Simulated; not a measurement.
# The cost of calculations on O

The system is a crystal of composition O. A run at the HSE06 level (12 atoms, 4×4×2 k mesh) finished in 30 s, on one NVIDIA H100 GPU and 2 threads of an AMD EPYC 7R13 (Zen 3).

Cell: 12 atoms, space group P4_12_12, edges of 4.226, 4.226 and 8.959 Å, angles of 90°, 13.33 Å³ per atom. Single points with forces, stress and bands on a path, run with an electronic-structure code. Settings: no spin polarisation. Each one ran with one NVIDIA H100 GPU and 2 threads of an AMD EPYC 7R13 (Zen 3).

| Method | Basis | k mesh | Gap (eV) | Pressure (GPa) | Largest force (eV/Å) | Wall time | Notes |
| --- | --- | --- | --- | --- | --- | --- | --- |
| PBE | PAW, 420 eV | 6×6×4 | 1.20 | 4.9 | 0.688 | 13 s | also fields on a grid |
| r²SCAN | PAW, 500 eV | 6×6×4 | 1.51 | 0.7 | 0.049 | 8.2 s |  |
| HSE06 | PAW, 420 eV | 4×4×2 | 3.06 | −2.2 | 1.447 | 30 s |  |
| PBE0 | PAW, 420 eV | 4×4×2 | 3.84 | −2.3 | 1.460 | 24 s |  |

No ratio to PBE is drawn for r²SCAN, HSE06 or PBE0, since the runs differ in settings.

Starting cell: 12 atoms, space group P4_12_12, edges of 4.705, 4.705 and 9.025 Å, angles of 90°, 16.65 Å³ per atom. Relaxation of cell and atoms, computed with an electronic-structure code. Settings: plane waves to 500 eV with PAW; a 6×6×4 k mesh; no spin polarisation. r²SCAN+rVV10 took 42 s on one NVIDIA H100 GPU and 2 threads of an AMD EPYC 7R13 (Zen 3). Result: relaxed volume 13.33 Å³/atom, gap 1.51 eV.

Each time is the wall time of a single run on a shared host, where other jobs can slow it. Other jobs may have used the GPU too. The times of the program are those of a development build of December 2026. Gaps are read on the k mesh, which can miss the band edges. The results hold for the settings shown, and need not be converged.
